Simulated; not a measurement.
# C22: results and run times by method

C22 has 22 atoms, and is taken here with a charge of −1 and with spin multiplicity 2. A run at the RPA@PBE/def2-SVP level (308 basis functions) took 31 s, on one NVIDIA H100 GPU and 2 threads of an AMD EPYC 7R13 (Zen 3), building on an earlier run. Every run below took under a minute.

Neighbour distances: C–C 1.28 to 1.32 Å. Single points, computed with an electronic-structure code. Settings: unrestricted; no search from other starts; started from an earlier run. Hardware for each run: one NVIDIA H100 GPU and 2 threads of an AMD EPYC 7R13 (Zen 3).

| Method | Basis | Energy (hartree) | Correlation energy (hartree) | Wall time | Notes |
| --- | --- | --- | --- | --- | --- |
| PBE-D4 | def2-SVP (308 functions) | −836.15486 | – | 21 s |  |
| r²SCAN-D4 | def2-TZVP (682 functions) | −837.55829 | – | 46 s | density fitting |
| PBE0-D4 | def2-SVP (308 functions) | −836.07873 | – | 21 s |  |
| MP2 | def2-SVP (308 functions) | −834.09405 | −2.22347 | 17 s | 22 frozen orbitals |
| RPA@PBE | def2-SVP (308 functions) | −835.57465 | −4.10868 | 31 s | 22 frozen orbitals |

No ratio to PBE-D4/def2-SVP is drawn for the higher levels, because of different settings or a start from an earlier run. ⟨S²⟩ of the unrestricted determinant reaches 6.91, against 0.75 for a pure spin state. A busy host probably lengthened the runs of PBE-D4/def2-SVP, PBE0-D4/def2-SVP and MP2/def2-SVP.

The RPA@PBE/def2-SVP run was launched with `dft run in.yaml --threads 2 --pin off --events-out ev --progress --plain --max-ram 32768MiB --backend cuda --devices 0, --max-vram 18GiB`.

Times are wall-clock times, each measured once on a host shared with other jobs, which makes it rough. Other jobs may have used the GPU too. The program was a development build of December 2026, and later builds may differ in speed. Results belong to these settings; their convergence is not shown here.
